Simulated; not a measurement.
The cost of calculations on C2H3MgN

C2H3MgN has 7 atoms, and is taken here with a charge of +1 and with spin multiplicity 2. A run at the CCSD(T)/def2-TZVPP level (167 basis functions) finished in 6.4 min, on 4 threads of an Arm Neoverse V1, building on an earlier run. Every run below took under ten minutes.

Neighbour distances: Mg–C 2.06 to 2.07 Å, C–N 1.16 Å, C–H 1.09 Å. Single points, run with an electronic-structure code. Settings: unrestricted; no search from other starts; started from an earlier run. Each run used 4 threads of an Arm Neoverse V1.

Method     Basis                       Energy (hartree)  Correlation energy (hartree)  Wall time  Notes
PBE-D4     def2-TZVP (143 functions)   −332.24208        –                             1.7 s
r²SCAN-D4  def2-TZVP (143 functions)   −332.42599        –                             4.0 s
PBE0-D4    def2-TZVP (143 functions)   −332.25369        –                             2.4 s
CCSD(T)    def2-TZVPP (167 functions)  −331.98917        −0.72341                      6.4 min    4 frozen orbitals

No ratio to PBE-D4/def2-TZVP is drawn for r²SCAN-D4/def2-TZVP, PBE0-D4/def2-TZVP or CCSD(T)/def2-TZVPP, because of different settings or a start from an earlier run.

The CCSD(T)/def2-TZVPP run was launched with:
    dft run in.yaml --threads 4 --pin off --events-out ev --progress --plain --max-ram 3916MiB

Times are wall-clock times, each measured once on a host shared with other jobs, which makes it rough. The program was a development build of December 2026, and later builds may differ in speed. The results hold for the settings shown, and need not be converged.
